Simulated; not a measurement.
# How long does r²SCAN take for LaAg2Ge2?

The system is a crystal of composition LaAg2Ge2. A relaxation of cell and atoms at the r²SCAN level (5 atoms, 12×12×12 k mesh) took 8.7 min, on 1 thread of an Arm Neoverse N1.

Starting cell: 5 atoms, space group I4/mmm, edges of 6.293 Å, angles of 139.4°, 139.4° and 58.8°, 20.91 Å³ per atom. Relaxations of cell and atoms, run with an electronic-structure code. Settings: a 12×12×12 k mesh; no spin polarisation.
- LDA (plane waves to 420 eV with PAW): 5.5 min on 1 thread of an Intel Xeon at 2.7 GHz; relaxed volume 19.62 Å³/atom, no gap
- PBEsol (plane waves to 420 eV with PAW): 4.1 min on 1 thread of an Intel Xeon at 2.7 GHz; relaxed volume 20.22 Å³/atom, no gap
- r²SCAN (plane waves to 500 eV with PAW): 8.7 min on 1 thread of an Arm Neoverse N1; relaxed volume 20.95 Å³/atom, no gap

No ratio to LDA is drawn for r²SCAN, since the runs differ in hardware and settings.

The r²SCAN run was launched with `dft run input.yaml --threads 1 --pin off --max-ram 2560MiB --backend cpu --events-out ev --progress --plain --runs-dir out`.

Times are wall-clock times, each measured once on a shared host, where other jobs can slow it. The times of the program are those of a development build of December 2026. Results belong to these settings; their convergence is not shown here.
